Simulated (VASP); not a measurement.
# NaVPb2F6: results and run times by method

The system is a crystal of composition NaVPb2F6. A run at the r²SCAN level (10 atoms, 6×6×6 k mesh) took 85 min in VASP, with 1 MPI rank on an AMD EPYC (Zen 5).

Cell: 10 atoms, space group Fm-3m, edges of 5.941 Å, angles of 60°, 14.82 Å³ per atom. Single points with forces and stress, computed with VASP 6.6.1. Settings: no spin polarisation.
- revPBE (plane waves to 600 eV with PAW (F, Na_pv, Pb_d, V_sv); 4×4×4 mesh): 97 s with 1 MPI rank on an Intel Xeon Platinum 8488C (Sapphire Rapids); no gap, pressure 15.6 GPa, largest force 2.630 eV/Å
- r²SCAN (plane waves to 660 eV with PAW (F, Na_pv, Pb_d, V_sv); 6×6×6 mesh; symmetry off): 85 min with 1 MPI rank on an AMD EPYC (Zen 5); no gap, pressure 10.0 GPa, largest force 2.339 eV/Å

No cost ratio is given, since the runs differ in hardware and settings. The forces show that the atoms are well away from equilibrium. The time of r²SCAN includes a first step with PBE, which took 23 min.

Each step of the r²SCAN run was launched with `mpirun -np 1 vasp_std > vasp.out`.

Each time is the wall time of a single run on a shared host, where other jobs can slow it. Results belong to these settings; their convergence is not shown here.
